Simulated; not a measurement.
# C3H6CuNO at 9 levels of theory: results, times and hardware

C3H6CuNO has 12 atoms, and is taken here as neutral and with spin multiplicity 1. A run at the CCSD(T)/def2-SVP level (131 basis functions) needed 13 s, on 4 threads of an AMD EPYC 9R14 (Zen 4), building on an earlier run. Every run below took under a minute.

Neighbour distances include: Cu–O 1.76 Å, Cu–C 1.77 Å, C–O 1.38 Å, C–N 1.18 to 1.41 Å. Single points, computed with an electronic-structure code. Settings: no search from other starts. Each one ran with 4 threads of an AMD EPYC 9R14 (Zen 4).

| Method | Basis | Energy (hartree) | Correlation energy (hartree) | HOMO–LUMO gap (eV) | Dipole (D) | Wall time | Notes |
| --- | --- | --- | --- | --- | --- | --- | --- |
| PBE-D4 | def2-TZVP (236 functions) | −1887.99149 | – | 2.67 | 7.40 | 2.1 s | started from an earlier run; also forces |
| revPBE-D4 | def2-TZVP (236 functions) | −1888.37902 | – | 2.69 | – | 2.7 s | started from an earlier run |
| r²SCAN-D4 | def2-TZVP (236 functions) | −1888.37407 | – | 3.03 | – | 3.0 s | started from an earlier run |
| HF | STO-3G (49 functions) | −1863.39754 | – | 6.87 | – | 1.4 s |  |
| PBE0-D4 | def2-TZVP (236 functions) | −1887.98287 | – | 4.71 | – | 3.0 s | started from an earlier run |
| ωB97M-V | def2-TZVP (236 functions) | −1888.32038 | – | 9.07 | – | 6.5 s | started from an earlier run |
| PBE-QIDH | def2-TZVP (236 functions) | −1887.65231 | – | – | – | 4.4 s | 14 frozen orbitals; started from an earlier run |
| MP2 | def2-TZVP (236 functions) | −1886.79384 | −1.39886 | – | – | 2.8 s | 14 frozen orbitals; started from an earlier run |
| CCSD(T) | def2-SVP (131 functions) | −1886.01978 | −1.13994 | – | – | 13 s | 14 frozen orbitals; started from an earlier run |

No ratio to PBE-D4/def2-TZVP is drawn for the higher levels, since the runs differ in settings.

The CCSD(T)/def2-SVP run was launched with `dft run in.yaml --threads 4 --pin off --events-out ev --progress --plain --max-ram 8704MiB`.

Each time is the wall time of a single run on a host shared with other jobs, which makes it rough. The program was a development build of December 2026, and later builds may differ in speed. The results hold for the settings shown, and need not be converged.
